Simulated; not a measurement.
# C2H8CdN2: results and run times by method

C2H8CdN2 has 13 atoms, and is taken here as neutral and with spin multiplicity 3, which need not be its ground state. A run at the r²SCAN-D4/def2-SVP level (127 basis functions) needed 5.7 s, on 2 threads of an Arm Neoverse V2.

Neighbour distances include: Cd–C 2.47 Å, C–N 1.24 to 1.44 Å, Cd–H 1.77 to 1.80 Å, N–H 1.01 to 1.02 Å. Single points, run with an electronic-structure code. Settings: unrestricted. Each one ran with 2 threads of an Arm Neoverse V2.
- r²SCAN-D4 (def2-SVP, 127 functions; no search from other starts; core potential): 5.7 s; energy −357.83834 hartree
- HF (STO-3G, 55 functions): 4.5 s; energy −5598.25634 hartree

No ratio is drawn from the two times, since the runs differ in settings.

The r²SCAN-D4/def2-SVP run was launched with `dft run input.yaml --threads 2 --pin off --max-ram 6090MiB --events-out events.jsonl --progress --plain --runs-dir runs`.

Each time is the wall time of a single run on a host shared with other jobs, which makes it rough. The times of the program are those of a development build of December 2026. Unless noted, its times include a search for a lower state from other starts. Results belong to these settings; their convergence is not shown here.
